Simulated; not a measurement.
# The cost of calculations on TiI3F

TiI3F has 5 atoms, and is taken here as neutral and with spin multiplicity 3, which need not be its ground state. A run at the CCSD(T)/def2-SVP level (123 basis functions) took 6.2 min, on 2 threads of an Arm Neoverse V1.

Neighbour distances: I–I 3.25 Å, Ti–I 2.58 to 2.73 Å, Ti–F 1.73 Å. Single points, computed with an electronic-structure code. Settings: unrestricted; core potential. Each run used 2 threads of an Arm Neoverse V1.
- MP2 (def2-TZVPP, 245 functions; 18 frozen orbitals): 2.5 min; energy −1840.21129 hartree, correlation energy −2.09464 hartree
- CCSD(T) (def2-SVP, 123 functions; 18 frozen orbitals): 6.2 min; energy −1838.68001 hartree, correlation energy −0.83801 hartree

No ratio is drawn from the two times, since the runs differ in settings.

The CCSD(T)/def2-SVP run was launched with `dft run input.yaml --threads 2 --pin off --max-ram 5220MiB --events-out events.jsonl --progress --plain --runs-dir runs`.

Each time is the wall time of a single run on a host shared with other jobs, which makes it rough. The times of the program are those of a development build of December 2026. Unless noted, its times include a search for a lower state from other starts. The results hold for the settings shown, and need not be converged.
